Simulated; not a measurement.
# C10H13Rh at 5 levels of theory: results, times and hardware

C10H13Rh has 24 atoms, and is taken here with a charge of +1 and with spin multiplicity 2. A run at the BHLYP-D4/def2-TZVP level (428 basis functions) finished in 3.3 s, on one NVIDIA H100 GPU and 2 threads of an AMD EPYC 7R13 (Zen 3), building on an earlier run. Every run below took under ten seconds.

Neighbour distances: Rh–C 2.11 to 2.29 Å, C–C 1.43 to 1.50 Å, C–H 1.10 to 1.11 Å. Single points, computed with an electronic-structure code. Settings: def2-TZVP (428 functions); unrestricted; no search from other starts; density fitting; core potential; started from an earlier run. Hardware for each run: one NVIDIA H100 GPU and 2 threads of an AMD EPYC 7R13 (Zen 3).
- PBE-D4: 2.8 s; energy −498.90540 hartree
- r²SCAN-D4: 3.8 s; energy −499.19090 hartree
- BHLYP-D4: 3.3 s; energy −498.98051 hartree
- LC-ωPBE: 5.0 s; energy −499.08893 hartree
- r²SCANh-D4: 4.8 s; energy −499.14626 hartree

No ratio to PBE-D4 is drawn for the higher levels, because of a start from an earlier run.

The BHLYP-D4 run was launched with `dft run in.yaml --threads 2 --pin off --events-out ev --progress --plain --max-ram 22528MiB --backend cuda --devices 0, --max-vram 18GiB`.

Each time is the wall time of a single run on a host shared with other jobs, which makes it rough. Other jobs may have used the GPU too. The times of the program are those of a development build of December 2026. The results hold for the settings shown, and need not be converged.
